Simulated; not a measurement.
# How long does CCSD(T) take for Al2SnAsH2?

Al2SnAsH2 has 6 atoms, and is taken here as neutral and with spin multiplicity 2. A run at the CCSD(T)/def2-SVP level (104 basis functions) took 46 s, on 2 threads of an Intel Xeon Platinum 8259CL (Cascade Lake).

Neighbour distances: Sn–As 2.86 Å, Al–Sn 2.98 Å, Al–As 2.35 to 2.57 Å, Al–H 1.59 to 1.71 Å. Single points, run with an electronic-structure code. Settings: unrestricted; core potential. Each run used 2 threads of an Intel Xeon Platinum 8259CL (Cascade Lake).
- MP2 (def2-TZVPP, 210 functions; 23 frozen orbitals): 47 s; energy −2933.29700 hartree, correlation energy −0.70365 hartree
- CCSD(T) (def2-SVP, 104 functions; 23 frozen orbitals): 46 s; energy −2932.62162 hartree, correlation energy −0.48422 hartree

No cost ratio is given, since the runs differ in settings.

The CCSD(T)/def2-SVP run was launched with `dft run input.yaml --threads 2 --pin off --max-ram 4350MiB --events-out events.jsonl --progress --plain --runs-dir runs`.

Times are wall-clock times, each measured once on a host shared with other jobs, which makes it rough. The times of the program are those of a development build of December 2026. Unless noted, its times include a search for a lower state from other starts. Results belong to these settings; their convergence is not shown here.
